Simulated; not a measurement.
C10H18NiO6: results and run times by method

C10H18NiO6 has 35 atoms, and is taken here as neutral and with spin multiplicity 3, which need not be its ground state. A run at the RPA@PBE/def2-SVP level (345 basis functions) took 8.5 s, on one NVIDIA H100 GPU and 2 threads of an AMD EPYC 7R13 (Zen 3), building on an earlier run.

Neighbour distances include: Ni–O 1.97 to 2.26 Å, C–O 1.27 to 1.28 Å, C–C 1.41 to 1.52 Å, O–H 0.98 to 0.99 Å. Single points, computed with an electronic-structure code. Settings: unrestricted; no search from other starts; started from an earlier run. Hardware for each run: one NVIDIA H100 GPU and 2 threads of an AMD EPYC 7R13 (Zen 3).

Method     Basis                      Energy (hartree)  Correlation energy (hartree)  Dipole (D)  Wall time  Notes
PBE-D4     def2-SVP (345 functions)   −2349.70904       –                             –           9.0 s
r²SCAN-D4  def2-TZVP (649 functions)  −2351.63076       –                             1.73        16 s       density fitting; also forces
PBE0-D4    def2-SVP (345 functions)   −2349.75438       –                             –           11 s
MP2        def2-SVP (345 functions)   −2347.34684       −2.81638                      –           5.5 s      21 frozen orbitals
RPA@PBE    def2-SVP (345 functions)   −2348.70655       −4.45445                      –           8.5 s      21 frozen orbitals

No ratio to PBE-D4/def2-SVP is drawn for the higher levels, because of different settings or a start from an earlier run.

The RPA@PBE/def2-SVP run was launched with:
    dft run in.yaml --threads 2 --pin off --events-out ev --progress --plain --max-ram 22528MiB --backend cuda --devices 0, --max-vram 18GiB

Each time is the wall time of a single run on a shared host, where other jobs can slow it. Other jobs may have used the GPU too. The times of the program are those of a development build of December 2026. Results belong to these settings; their convergence is not shown here.
